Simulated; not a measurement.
# C2H8FGaSi at 2 levels of theory: results, times and hardware

C2H8FGaSi (SMILES [CH3][GaH][CH](F)[SiH3]) has 13 atoms, and is taken here as neutral and with spin multiplicity 1. A run at the CCSD(T)/def2-SVP level (132 basis functions) needed 69 s, on 2 threads of an AMD EPYC (Zen 3).

Neighbour distances include: Ga–C 1.98 to 2.02 Å, Si–C 1.89 Å, C–F 1.44 Å, Ga–H 1.58 Å. Single points, run with an electronic-structure code. Each run used 2 threads of an AMD EPYC (Zen 3).

| Method | Basis | Energy (hartree) | Correlation energy (hartree) | Wall time | Notes |
| --- | --- | --- | --- | --- | --- |
| MP2 | def2-TZVPP (295 functions) | −2393.02128 | −0.95843 | 26 s | 17 frozen orbitals |
| CCSD(T) | def2-SVP (132 functions) | −2392.35587 | −0.85822 | 69 s | 17 frozen orbitals |

No cost ratio is given, since the runs differ in settings.

The CCSD(T)/def2-SVP run was launched with `dft run input.yaml --threads 2 --pin off --max-ram 5220MiB --events-out events.jsonl --progress --plain --runs-dir runs`.

Each time is the wall time of a single run on a shared host, where other jobs can slow it. The program was a development build of December 2026, and later builds may differ in speed. Unless noted, its times include a search for a lower state from other starts. Results belong to these settings; their convergence is not shown here.
